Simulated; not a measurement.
# Mo32AsHS63: results and run times by method

The system is a supercell of composition Mo32AsHS63 with a charge of +1 per cell. A run at the HSE06 level (97 atoms, 1×1×1 shifted k mesh) needed 86 s, on one NVIDIA H100 GPU and 4 threads of an AMD EPYC 7R13 (Zen 3), building on an earlier run. Every run below took under five minutes.

Cell: 97 atoms, edges of 12.489, 12.489 and 12.083 Å, angles of 90°, 90° and 120°, 16.83 Å³ per atom. Single points with forces, run with an electronic-structure code. Settings: spin-polarised; total moment held. Hardware for each run: one NVIDIA H100 GPU and 4 threads of an AMD EPYC 7R13 (Zen 3).

| Method | Basis | k mesh | Gap (eV) | Largest force (eV/Å) | Net moment (μB) | Wall time | Notes |
| --- | --- | --- | --- | --- | --- | --- | --- |
| PBE | PAW (an earlier set), 420 eV | 2×2×2 shifted | none | 0.046 | 1.00 | 34 s | started from an earlier run; also populations, field gradients and analysis of states |
| r²SCAN | PAW (an earlier set), 500 eV | 1×1×1 shifted | 0.05 | 0.397 | 1.00 | 9.3 s |  |
| HSE06 | PAW (an earlier set), 420 eV | 1×1×1 shifted | – | 0.565 | – | 86 s | started from an earlier run; also populations, field gradients and analysis of states |

No ratio to PBE is drawn for r²SCAN or HSE06, since the runs differ in settings. At one k point in this cell, the results of HSE06 may be off.

Each time is the wall time of a single run on a shared host, where other jobs can slow it. Other jobs may have used the GPU too. The program was a development build of December 2026, and later builds may differ in speed. With spin, its times can include a search for a lower state. Gaps lie between the cell's highest filled and lowest empty level on the k mesh. The results hold for the settings shown, and need not be converged.
